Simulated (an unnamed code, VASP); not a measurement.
# InAlSb2: PBEsol and HSE06

The system is an interface cell of composition InAlSb2. A run at the HSE06+SOC level (4 atoms, 4×4×2 k mesh) took 72 s in the unnamed code, on 7 threads of an Arm Neoverse V2.

Cell: 4 atoms, edges of 4.354, 4.354 and 6.502 Å, angles of 90°. Single point with forces, populations and analysis of states, run with the unnamed code. Settings: plane waves to 420 eV with PAW; a 4×4×2 k mesh; noncollinear spin. HSE06+SOC took 72 s on 7 threads of an Arm Neoverse V2. Result: gap 0.92 eV, largest force 0.045 eV/Å.

The cell is the same as above. Single point with forces and stress, run with VASP 6.6.1. Settings: plane waves to 400 eV with PAW (Al, In_d, Sb); a 6×6×4 k mesh; no spin polarisation; PBEsol. Result: gap 0.51 eV, largest force 0.031 eV/Å.

The HSE06+SOC run was launched with `dft run in.yaml --threads 7 --pin off --max-ram 26600MiB --runs-dir r --events-out ev --progress --plain`.

Each time is the wall time of a single run on a host shared with other jobs, which makes it rough. The times of the unnamed code are those of a development build of December 2026. With spin, its times can include a search for a lower state. Gaps lie between the cell's highest filled and lowest empty level on the k mesh. Results belong to these settings; their convergence is not shown here.
